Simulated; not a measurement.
# What HF and r²SCAN cost for CH2AlO

CH2AlO (SMILES [CH][AlH][O-]) has 5 atoms, and is taken here with a charge of −1 and with spin multiplicity 3, which need not be its ground state. A run at the r²SCAN-D4/def2-SVPD level (83 basis functions) needed 2.1 s, on 2 threads of an Arm Neoverse V1.

Neighbour distances: Al–O 1.60 Å, Al–C 1.96 Å, Al–H 1.59 Å, C–H 1.11 Å. Single points, computed with an electronic-structure code. Settings: unrestricted. Hardware for each run: 2 threads of an Arm Neoverse V1.
- r²SCAN-D4 (def2-SVPD, 83 functions; no search from other starts): 2.1 s; energy −356.64661 hartree
- HF (STO-3G, 21 functions): 0.18 s; energy −351.09629 hartree

No cost ratio is given, since the runs differ in settings. ⟨S²⟩ of the unrestricted determinant reaches 2.28, against 2.00 for a pure spin state.

The r²SCAN-D4/def2-SVPD run was launched with `dft run input.yaml --threads 2 --pin off --max-ram 4350MiB --events-out events.jsonl --progress --plain --runs-dir runs`.

Each time is the wall time of a single run on a host shared with other jobs, which makes it rough. The times of the program are those of a development build of December 2026. Unless noted, its times include a search for a lower state from other starts. The results hold for the settings shown, and need not be converged.
